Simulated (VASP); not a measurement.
# The cost of calculations on MgW

The system is a crystal of composition MgW. A run at the r²SCAN level (2 atoms, 18×18×18 k mesh) needed 49 min in VASP, with 1 MPI rank on an Intel Xeon.

Cell: 2 atoms, space group R-3m, edges of 5.185 Å, angles of 31.9°, 17.29 Å³ per atom. Single points with forces and stress, run with VASP 6.6.1. Settings: an 18×18×18 k mesh; no spin polarisation.
- PBE (plane waves to 520 eV with PAW (Mg, W_sv); also fields on a grid): 10 min with 1 MPI rank on an Intel Xeon Platinum 8259CL (Cascade Lake); no gap, pressure 0.0 GPa
- r²SCAN (plane waves to 660 eV with PAW (Mg, W_sv)): 49 min with 1 MPI rank on an Intel Xeon; no gap, pressure −1.8 GPa

No cost ratio is given, since the runs differ in hardware and settings. The time of r²SCAN includes a first step with PBE, which took 13 min.

Each step of the r²SCAN run was launched with `mpirun -np 1 vasp_std > vasp.out`.

Times are wall-clock times, each measured once on a shared host, where other jobs can slow it. Results belong to these settings; their convergence is not shown here.
